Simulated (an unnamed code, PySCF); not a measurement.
# C3H7F3Si2: results and run times by method

C3H7F3Si2 (SMILES FC(F)(F)C1[SiH2]C[SiH2]1) has 15 atoms, and is taken here as neutral and with spin multiplicity 1. A TDDFT calculation at the PBE0/def2-SVPD level (233 basis functions) finished in PySCF.

Neighbour distances include: Si–C 1.92 to 1.93 Å, C–F 1.35 Å, C–C 1.48 Å, Si–H 1.46 Å. Single points, run with the unnamed code. Each one ran with 4 threads of an Arm Neoverse V1.

| Method | Basis | Energy (hartree) | Wall time | Notes |
| --- | --- | --- | --- | --- |
| r²SCAN-D4 | def2-SVP (155 functions) | −996.31583 | 2.7 s | no search from other starts |
| HF | STO-3G (55 functions) | −981.66146 | 0.26 s |  |

Neighbour distances include: Si–C 1.92 to 1.93 Å, C–F 1.35 Å, C–C 1.48 Å, Si–H 1.46 Å. TDDFT calculation with polarisability, run with PySCF 2.14.0 (with in-house routines). Settings: def2-SVPD (233 functions); density fitting; PBE0 (6 singlets and 2 triplets). Result: lowest singlet excitation 6.49 eV, HOMO–LUMO gap 7.92 eV.

The r²SCAN-D4/def2-SVP run was launched with `dft run input.yaml --threads 4 --pin off --max-ram 7830MiB --events-out events.jsonl --progress --plain --runs-dir runs`.

Each time is the wall time of a single run on a host shared with other jobs, which makes it rough. The times of the unnamed code are those of a development build of December 2026. Unless noted, its times include a search for a lower state from other starts. The results hold for the settings shown, and need not be converged.
